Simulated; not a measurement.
# C4H4Be at 2 levels of theory: results, times and hardware

C4H4Be (SMILES [BeH][CH]=CC#C) has 9 atoms, and is taken here as neutral and with spin multiplicity 1. A run at the r²SCAN-D4/def2-SVP level (85 basis functions) finished in 2.2 s, on 1 thread of an Arm Neoverse V1. Every run below took under ten seconds.

Neighbour distances: C–C 1.20 to 1.42 Å, Be–C 1.70 Å, C–H 1.05 to 1.09 Å, Be–H 1.28 Å. Single points, computed with an electronic-structure code. Hardware for each run: 1 thread of an Arm Neoverse V1.

| Method | Basis | Energy (hartree) | Wall time | Notes |
| --- | --- | --- | --- | --- |
| r²SCAN-D4 | def2-SVP (85 functions) | −169.21114 | 2.2 s | no search from other starts |
| HF | STO-3G (29 functions) | −166.23385 | 0.18 s |  |

No ratio is drawn from the two times, since the runs differ in settings.

The r²SCAN-D4/def2-SVP run was launched with `dft run input.yaml --threads 1 --pin off --max-ram 2610MiB --events-out events.jsonl --progress --plain --runs-dir runs`.

Each time is the wall time of a single run on a shared host, where other jobs can slow it. The times of the program are those of a development build of December 2026. Unless noted, its times include a search for a lower state from other starts. The results hold for the settings shown, and need not be converged.
